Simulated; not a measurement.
C2H9BrSi2: results and run times by method

C2H9BrSi2 (SMILES C[SiH2]C[SiH2]Br) has 14 atoms, and is taken here as neutral and with spin multiplicity 1. A run at the r²SCAN-D4/def2-SVP level (141 basis functions) finished in 9.1 s, on 2 threads of an Intel Xeon at 2.5 GHz (Skylake/Cascade Lake). Every run below took under ten seconds.

Neighbour distances: Si–Br 2.22 Å, Si–C 1.89 to 1.91 Å, Si–H 1.46 to 1.47 Å, C–H 1.09 Å. Single points, computed with an electronic-structure code. Each run used 2 threads of an Intel Xeon at 2.5 GHz (Skylake/Cascade Lake).

Method     Basis                     Energy (hartree)  Wall time  Notes
r²SCAN-D4  def2-SVP (141 functions)  −3234.16812       9.1 s      no search from other starts
HF         STO-3G (55 functions)     −3196.02378       2.8 s

No ratio is drawn from the two times, since the runs differ in settings. A busy host probably lengthened the run of HF/STO-3G.

The r²SCAN-D4/def2-SVP run was launched with:
    dft run input.yaml --threads 2 --pin off --max-ram 4350MiB --events-out events.jsonl --progress --plain --runs-dir runs

Times are wall-clock times, each measured once on a host shared with other jobs, which makes it rough. The times of the program are those of a development build of December 2026. Unless noted, its times include a search for a lower state from other starts. Results belong to these settings; their convergence is not shown here.
